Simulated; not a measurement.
# What PBE and r²SCAN cost for SrMgSnP2O8

The system is a periodic cell of composition SrMgSnP2O8. A run at the r²SCAN level (26 atoms, 4×3×3 k mesh) needed 3.8 min, on 1 thread of an Arm Neoverse V1. Every run below took under five minutes.

Cell: 26 atoms, space group P-1, edges of 5.611, 7.154 and 10.056 Å, angles of 107.5°, 104.8° and 96.8°, 13.99 Å³ per atom. Single points with forces, stress, populations and field gradients, run with an electronic-structure code. Settings: a 4×3×3 k mesh; no spin polarisation. Each run used 1 thread of an Arm Neoverse V1.
- PBE (plane waves to 420 eV with PAW): 2.2 min; gap 3.45 eV, pressure 0.4 GPa, largest force 0.291 eV/Å
- r²SCAN (plane waves to 500 eV with PAW): 3.8 min; gap 3.77 eV, pressure −4.1 GPa, largest force 0.523 eV/Å

No cost ratio is given, since the runs differ in settings.

The r²SCAN run was launched with `dft run input.yaml --threads 1 --pin off --max-ram 2560MiB --backend cpu --events-out ev --progress --plain --runs-dir out`.

Each time is the wall time of a single run on a shared host, where other jobs can slow it. The times of the program are those of a development build of December 2026. Gaps are read on the k mesh, which can miss the band edges. Results belong to these settings; their convergence is not shown here.
